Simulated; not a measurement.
Timings for Ge2H3F: HF and r²SCAN

Ge2H3F has 6 atoms, and is taken here as neutral and with spin multiplicity 1. A run at the r²SCAN-D4/def2-SVP level (93 basis functions) needed 4.5 s, on 1 thread of an Intel Xeon at 2.5 GHz (Skylake/Cascade Lake). Every run below took under ten seconds.

Neighbour distances: Ge–Ge 2.53 Å, Ge–F 1.87 Å, Ge–H 1.66 Å. No bond of normal length joins Ge2HF, H and H, which come within 0.81 Å. Single points, run with an electronic-structure code. Each run used 1 thread of an Intel Xeon at 2.5 GHz (Skylake/Cascade Lake).

Method     Basis                    Energy (hartree)  HOMO–LUMO gap (eV)  Wall time  Notes
r²SCAN-D4  def2-SVP (93 functions)  −4254.92901       1.06                4.5 s      no search from other starts
HF         STO-3G (44 functions)    −4203.10655       –                   1.4 s

No ratio is drawn from the two times, since the runs differ in settings.

The r²SCAN-D4/def2-SVP run was launched with:
    dft run input.yaml --threads 1 --pin off --max-ram 2610MiB --events-out events.jsonl --progress --plain --runs-dir runs

Times are wall-clock times, each measured once on a shared host, where other jobs can slow it. The program was a development build of December 2026, and later builds may differ in speed. Unless noted, its times include a search for a lower state from other starts. Results belong to these settings; their convergence is not shown here.
